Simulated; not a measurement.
# The cost of calculations on MgZr2N

The system is a crystal of composition MgZr2N. A run at the r²SCAN level (4 atoms, 18×18×6 k mesh) needed 79 s, on 1 thread of an Intel Xeon 6975P-C (Granite Rapids). Every run below took under five minutes.

Cell: 4 atoms, space group P-3m1, edges of 3.253, 3.253 and 7.847 Å, angles of 90°, 90° and 120°, 17.98 Å³ per atom. Single points with forces and stress, run with an electronic-structure code. Settings: no spin polarisation. Each one ran with 1 thread of an Intel Xeon 6975P-C (Granite Rapids).
- PBE (plane waves to 420 eV with PAW; 6×6×2 mesh): 0.88 s; no gap, pressure 0.1 GPa, largest force 0.014 eV/Å
- r²SCAN (plane waves to 500 eV with PAW; 18×18×6 mesh; also bands on a path, DOS, Bader charges, populations and fields on a grid): 79 s; no gap, pressure −0.4 GPa, largest force 0.039 eV/Å

No ratio is drawn from the two times, since the runs differ in settings.

The r²SCAN run was launched with `dft run input.yaml --threads 1 --pin off --max-ram 3072MiB --backend cpu --events-out ev --progress --plain --runs-dir out`.

Each time is the wall time of a single run on a shared host, where other jobs can slow it. The program was a development build of December 2026, and later builds may differ in speed. The results hold for the settings shown, and need not be converged.
